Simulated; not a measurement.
GeSbNHCl at 3 levels of theory: results, times and hardware

GeSbNHCl (SMILES [Cl][Sb]1<-[NH]=[Ge]1) has 5 atoms, and is taken here as neutral and with spin multiplicity 3, which need not be its ground state. A run at the PBE0/def2-TZVPD level (202 basis functions) needed 61 s, on 1 thread of an AMD EPYC 7R43 (Zen 3).

Neighbour distances include: Ge–Sb 2.83 Å, Sb–Cl 2.36 Å, Sb–N 2.01 Å, Ge–N 1.92 Å. Single points, computed with an electronic-structure code. Settings: unrestricted. Hardware for each run: 1 thread of an AMD EPYC 7R43 (Zen 3).

Method     Basis                    Energy (hartree)  Wall time  Notes
r²SCAN-D4  def2-SVP (95 functions)  −2832.37305       9.0 s      no search from other starts; core potential
HF         STO-3G (60 functions)    −8812.00334       13 s

No cost ratio is given, since the runs differ in settings.

Another geometry was used too. Neighbour distances include: Ge–Sb 2.73 Å, Sb–Cl 2.44 Å, Sb–N 2.10 Å, Ge–N 1.81 Å. Single point, run with an electronic-structure code. Settings: def2-TZVPD (202 functions); unrestricted; core potential. PBE0 took 61 s on 1 thread of an AMD EPYC 7R43 (Zen 3). Result: energy −2832.35951 hartree.

The PBE0/def2-TZVPD run was launched with:
    dft run input.yaml --threads 1 --pin off --max-ram 2610MiB --events-out events.jsonl --progress --plain --runs-dir runs

Times are wall-clock times, each measured once on a shared host, where other jobs can slow it. The times of the program are those of a development build of December 2026. Unless noted, its times include a search for a lower state from other starts. Results belong to these settings; their convergence is not shown here.
